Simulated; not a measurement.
# Timings for B7: PBE, PBE-QIDH and more

B7 has 7 atoms, and is taken here as neutral and with spin multiplicity 2. A run at the PBE-QIDH/def2-TZVP level (217 basis functions) finished in 7.0 s, on 4 threads of an Arm Neoverse V1, building on an earlier run. Every run below took under ten seconds.

Neighbour distances: B–B 1.55 to 1.80 Å. Single points, computed with an electronic-structure code. Settings: def2-TZVP (217 functions); unrestricted; no search from other starts; started from an earlier run. Hardware for each run: 4 threads of an Arm Neoverse V1.
- PBE-D4 (also forces): 6.5 s; energy −173.42151 hartree, dipole 0.94 D
- r²SCAN-D4: 8.0 s; energy −173.58170 hartree
- LC-ωPBE: 9.5 s; energy −173.46542 hartree
- PBE0-D4: 8.0 s; energy −173.44024 hartree
- PBE-QIDH (7 frozen orbitals): 7.0 s; energy −173.37417 hartree

No ratio to PBE-D4 is drawn for the higher levels, since the runs differ in settings. ⟨S²⟩ of the unrestricted determinant reaches 1.96, against 0.75 for a pure spin state.

The PBE-QIDH run was launched with `dft run in.yaml --threads 4 --pin off --events-out ev --progress --plain --max-ram 4787MiB`.

Times are wall-clock times, each measured once on a host shared with other jobs, which makes it rough. The program was a development build of December 2026, and later builds may differ in speed. Results belong to these settings; their convergence is not shown here.
